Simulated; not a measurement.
# The cost of calculations on C2H4AlLi

C2H4AlLi (SMILES [Li][Al]1[CH2][CH2]1) has 8 atoms, and is taken here as neutral and with spin multiplicity 1. A run at the CCSD(T)/def2-TZVPP level (179 basis functions) finished in 11 s, on 2 threads of an AMD EPYC 9B45 (Zen 5).

Neighbour distances: Al–C 1.97 Å, Li–Al 2.56 Å, C–C 1.53 Å, C–H 1.09 Å. Single points, computed with an electronic-structure code. Settings: def2-TZVPP (179 functions). Each run used 2 threads of an AMD EPYC 9B45 (Zen 5).

| Method | Energy (hartree) | Correlation energy (hartree) | HOMO–LUMO gap (eV) | Wall time | Notes |
| --- | --- | --- | --- | --- | --- |
| PBE-D4 | −328.27719 | – | – | 1.0 s |  |
| r²SCAN-D4 | −328.45892 | – | – | 1.4 s |  |
| B3LYP-D4 | −328.58094 | – | – | 1.1 s |  |
| PBE0-D4 | −328.31352 | – | 2.78 | 1.0 s |  |
| ωB97M-V | −328.46967 | – | – | 2.9 s |  |
| CCSD(T) | −327.90869 | −0.51607 | – | 11 s | 7 frozen orbitals |

At the same numerical settings on the same kind of machine, r²SCAN-D4 took about 1.4 times as long as PBE-D4, ωB97M-V about 2.9 times and CCSD(T) about 11 times.

The CCSD(T) run was launched with `dft run in.yaml --threads 2 --pin off --events-out ev --progress --plain --max-ram 4352MiB`.

Times are wall-clock times, each measured once on a shared host, where other jobs can slow it. The times of the program are those of a development build of December 2026. Unless noted, its times include a search for a lower state from other starts. The results hold for the settings shown, and need not be converged.
